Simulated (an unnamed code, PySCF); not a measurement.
# What r²SCAN and CCSD(T) cost for C4H4Cl2O

C4H4Cl2O (SMILES CC(=CCl)C(=O)Cl) has 11 atoms, and is taken here as neutral and with spin multiplicity 1. A run at the CCSD(T)/def2-SVP level (126 basis functions) took 24 s in the unnamed code, on 2 threads of an Intel Xeon at 2.7 GHz.

Neighbour distances: C–Cl 1.71 to 1.83 Å, C–O 1.19 Å, C–C 1.36 to 1.50 Å, C–H 1.09 to 1.10 Å. Single points, computed with the unnamed code. Hardware for each run: 2 threads of an Intel Xeon at 2.7 GHz.
- MP2 (def2-TZVPP, 295 functions; 15 frozen orbitals): 20 s; energy −1149.00374 hartree, correlation energy −1.25854 hartree
- CCSD(T) (def2-SVP, 126 functions; 15 frozen orbitals): 24 s; energy −1148.24034 hartree, correlation energy −1.07463 hartree

No cost ratio is given, since the runs differ in settings.

Another geometry was used too. Neighbour distances: C–Cl 1.70 to 1.78 Å, C–O 1.19 Å, C–C 1.34 to 1.50 Å, C–H 1.08 to 1.09 Å. NMR calculation with field gradients, computed with PySCF 2.14.0 (with in-house routines). Settings: pcSseg-1 (153 functions); density fitting; PBE0. Result: mean C shielding 65.8 ppm, mean H shielding 28.28 ppm, HOMO–LUMO gap 5.64 eV.

Another geometry was used too. Neighbour distances: C–Cl 1.70 to 1.77 Å, C–O 1.19 Å, C–C 1.34 to 1.50 Å, C–H 1.08 to 1.09 Å. Single point, run with the unnamed code. Settings: def2-SVP (126 functions); no search from other starts. r²SCAN-D4 took 3.6 s on 2 threads of an Intel Xeon at 2.7 GHz. Result: energy −1149.79472 hartree.

The CCSD(T)/def2-SVP run was launched with `dft run input.yaml --threads 2 --pin off --max-ram 4350MiB --events-out events.jsonl --progress --plain --runs-dir runs`.

Times are wall-clock times, each measured once on a host shared with other jobs, which makes it rough. The times of the unnamed code are those of a development build of December 2026. Unless noted, its times include a search for a lower state from other starts. Results belong to these settings; their convergence is not shown here.
